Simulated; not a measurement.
Timings for GaHOCl: PBE, CCSDT(Q) and more

GaHOCl has 4 atoms, and is taken here as neutral and with spin multiplicity 4, which need not be its ground state. A run at the CCSDT(Q)/cc-pVDZ level (64 basis functions) needed 7.5 s, on one NVIDIA H100 GPU and 2 threads of an AMD EPYC 7R13 (Zen 3). Every run below took under a minute.

Neighbour distances: Ga–Cl 2.28 Å, Ga–O 1.97 Å, O–H 0.97 Å. Single points, computed with an electronic-structure code. Settings: cc-pVDZ (64 functions).

Method    Energy (hartree)  Correlation energy (hartree)  Dipole (D)  Wall time  Hardware                                            Notes
BLYP      −2460.79021       –                             –           2.3 s      1 thread, AMD EPYC 7R13 (Zen 3)                     unrestricted
PBE       −2460.17877       –                             –           2.1 s      1 thread, AMD EPYC 7R13 (Zen 3)                     unrestricted
r²SCAN    −2460.66235       –                             1.69        4.8 s      1 thread, AMD EPYC 7R13 (Zen 3)                     unrestricted; also forces
HF        −2458.08587       –                             –           5.5 s      1 thread, AMD EPYC 7R13 (Zen 3)                     unrestricted
B3LYP     −2460.79355       –                             –           3.0 s      1 thread, AMD EPYC 7R13 (Zen 3)                     unrestricted
PBE0      −2460.25031       –                             1.74        3.6 s      1 thread, AMD EPYC 7R13 (Zen 3)                     unrestricted; also forces
ωB97M-V   −2460.57678       –                             1.80        15 s       1 thread, AMD EPYC 7R13 (Zen 3)                     unrestricted; also forces
B2PLYP    −2460.10235       –                             –           4.6 s      1 thread, AMD EPYC 7R13 (Zen 3)                     20 frozen orbitals; unrestricted
RPA@PBE   −2458.61587       −0.59503                      –           3.6 s      1 thread, AMD EPYC 7R13 (Zen 3)                     20 frozen orbitals; unrestricted
BCCD(T)   −2458.45673       −0.37821                      –           16 s       1 thread, AMD EPYC 7R13 (Zen 3)                     20 frozen orbitals; restricted open-shell
CCSDT(Q)  −2458.46008       −0.37419                      –           7.5 s      1 × NVIDIA H100 + 2 threads, AMD EPYC 7R13 (Zen 3)  20 frozen orbitals; unrestricted

No ratio to PBE is drawn for the higher levels, because of different hardware or settings or searches for a lower state. The T1 diagnostic reaches 0.067, so coupled cluster is less dependable here than usual. A busy host probably lengthened the run of HF.

The CCSDT(Q) run was launched with:
    dft run in.yaml --threads 2 --pin off --events-out ev --progress --plain --max-ram 16896MiB --backend cuda --devices 0, --max-vram 18GiB

Times are wall-clock times, each measured once on a host shared with other jobs, which makes it rough. Other jobs may have used the GPU too. The program was a development build of December 2026, and later builds may differ in speed. Unless noted, its times include a search for a lower state from other starts. Results belong to these settings; their convergence is not shown here.
